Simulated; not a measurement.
# Timings for C10H8Br2MnN2: PBE, PBE0 and more

C10H8Br2MnN2 has 23 atoms, and is taken here with a charge of +1 and with spin multiplicity 5, which need not be its ground state. A run at the PBE0-D4/def2-TZVP level (561 basis functions) needed 9.6 s, on one NVIDIA H100 GPU and 2 threads of an AMD EPYC 7R13 (Zen 3).

Neighbour distances include: Mn–Br 2.39 Å, Mn–N 2.17 Å, C–N 1.35 to 1.36 Å, C–C 1.40 to 1.48 Å. Single points, run with an electronic-structure code. Settings: def2-TZVP (561 functions); unrestricted; no search from other starts; density fitting. Each one ran with one NVIDIA H100 GPU and 2 threads of an AMD EPYC 7R13 (Zen 3).

| Method | Energy (hartree) | Wall time | Notes |
| --- | --- | --- | --- |
| PBE-D4 | −6793.22595 | 8.5 s | started from an earlier run |
| r²SCAN-D4 | −6794.50155 | 10 s | started from an earlier run |
| HF | −6787.01767 | 15 s | started from an earlier run |
| BHLYP-D4 | −6794.48378 | 12 s | started from an earlier run |
| CAM-B3LYP-D4 | −6794.86163 | 13 s | started from an earlier run |
| PBE0-D4 | −6793.43146 | 9.6 s |  |

No ratio to PBE-D4 is drawn for the higher levels, because of different settings or a start from an earlier run. ⟨S²⟩ of the unrestricted determinant reaches 8.12, against 6.00 for a pure spin state.

The PBE0-D4 run was launched with `dft run in.yaml --threads 2 --pin off --events-out ev --progress --plain --max-ram 32768MiB --backend cuda --devices 0, --max-vram 18GiB`.

Each time is the wall time of a single run on a shared host, where other jobs can slow it. Other jobs may have used the GPU too. The times of the program are those of a development build of December 2026. The results hold for the settings shown, and need not be converged.
